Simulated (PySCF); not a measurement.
# Si2PN2H9 at 4 levels of theory: results, times and hardware

Si2PN2H9 (SMILES N[SiH2]N[SiH2]P) has 14 atoms, and is taken here as neutral and with spin multiplicity 1. An NMR calculation at the B3LYP/pcSseg-1 level (151 basis functions) needed 7.3 s in PySCF, on 1 thread of an AMD EPYC 9R45 (Zen 5). Every run below took under a minute.

Neighbour distances include: Si–P 2.27 Å, Si–N 1.72 to 1.74 Å, P–H 1.43 Å, Si–H 1.49 to 1.50 Å. NMR calculations, computed with PySCF 2.14.0 (with in-house routines). Settings: pcSseg-1 (151 functions); density fitting.

| Method | Mean H shielding (ppm) | HOMO–LUMO gap (eV) | Wall time | Hardware |
| --- | --- | --- | --- | --- |
| BLYP | 28.67 | 5.42 | 12 s | 1 thread, AMD EPYC 9R45 (Zen 5) |
| PBE | 28.41 | 5.42 | 12 s | 1 thread, AMD EPYC 9R45 (Zen 5) |
| B3LYP | 28.76 | 7.09 | 7.3 s | 1 thread, AMD EPYC 9R45 (Zen 5) |
| PBE0 | 28.57 | 7.51 | 13 s | 1 thread, Arm Neoverse V1 |

At the same numerical settings on the same kind of machine, B3LYP took about 0.63 times as long as PBE. A ratio under one can come from fewer iterations or a quieter host. No ratio to PBE is drawn for PBE0, since the runs differ in hardware.

Times are wall-clock times, each measured once on a shared host, where other jobs can slow it. Results belong to these settings; their convergence is not shown here.
